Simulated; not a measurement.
# What HF and r²SCAN cost for C2H5AlLi

C2H5AlLi has 9 atoms, and is taken here as neutral and with spin multiplicity 2. A run at the r²SCAN-D4/def2-SVP level (80 basis functions) finished in 2.4 s, on 2 threads of an Intel Xeon at 2.7 GHz. Every run below took under ten seconds.

Neighbour distances include: Al–C 2.03 Å, Li–Al 2.52 Å, C–C 1.33 Å, Al–H 1.59 Å. Single points, run with an electronic-structure code. Settings: unrestricted. Hardware for each run: 2 threads of an Intel Xeon at 2.7 GHz.
- r²SCAN-D4 (def2-SVP, 80 functions; no search from other starts): 2.4 s; energy −328.86688 hartree
- HF (STO-3G, 29 functions): 0.37 s; energy −323.97654 hartree

No ratio is drawn from the two times, since the runs differ in settings. ⟨S²⟩ of the unrestricted determinant reaches 0.95, against 0.75 for a pure spin state.

The r²SCAN-D4/def2-SVP run was launched with `dft run input.yaml --threads 2 --pin off --max-ram 4350MiB --events-out events.jsonl --progress --plain --runs-dir runs`.

Each time is the wall time of a single run on a shared host, where other jobs can slow it. The times of the program are those of a development build of December 2026. Unless noted, its times include a search for a lower state from other starts. Results belong to these settings; their convergence is not shown here.
